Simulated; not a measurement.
# Si11HO24: results and run times by method

The system is a supercell of composition Si11HO24. A run at the HSE06 level (36 atoms, 1×1×1 shifted k mesh) needed 56 s, on 8 threads of an Intel Xeon 6975P-C (Granite Rapids), building on an earlier run. Every run below took under a minute.

Cell: 36 atoms, edges of 7.454, 7.454 and 10.042 Å, angles of 70.3°, 70.3° and 71.4°, 13.36 Å³ per atom. Single points with forces, computed with an electronic-structure code. Settings: a 1×1×1 shifted k mesh; spin-polarised; total moment held. Hardware for each run: 8 threads of an Intel Xeon 6975P-C (Granite Rapids).

| Method | Basis | Gap (eV) | Largest force (eV/Å) | Net moment (μB) | Wall time | Notes |
| --- | --- | --- | --- | --- | --- | --- |
| PBE | PAW (an earlier set), 550 eV | 0.57 | 0.021 | 1.00 | 7.2 s |  |
| r²SCAN | PAW (an earlier set), 500 eV | 1.46 | 0.901 | 1.00 | 9.8 s |  |
| HSE06 | PAW (an earlier set), 420 eV | 3.05 | 1.300 | 1.00 | 56 s | started from an earlier run; also populations, field gradients and analysis of states |

No ratio to PBE is drawn for r²SCAN or HSE06, since the runs differ in settings.

The HSE06 run was launched with `dft run input.yaml --threads 8 --pin off --max-ram 19783MiB --backend cpu --events-out ev --progress --plain --runs-dir out`.

Each time is the wall time of a single run on a shared host, where other jobs can slow it. The program was a development build of December 2026, and later builds may differ in speed. With spin, its times can include a search for a lower state. Gaps lie between the cell's highest filled and lowest empty level on the k mesh. The 1×1×1 mesh is coarse, and a denser one would cost more. Results belong to these settings; their convergence is not shown here.
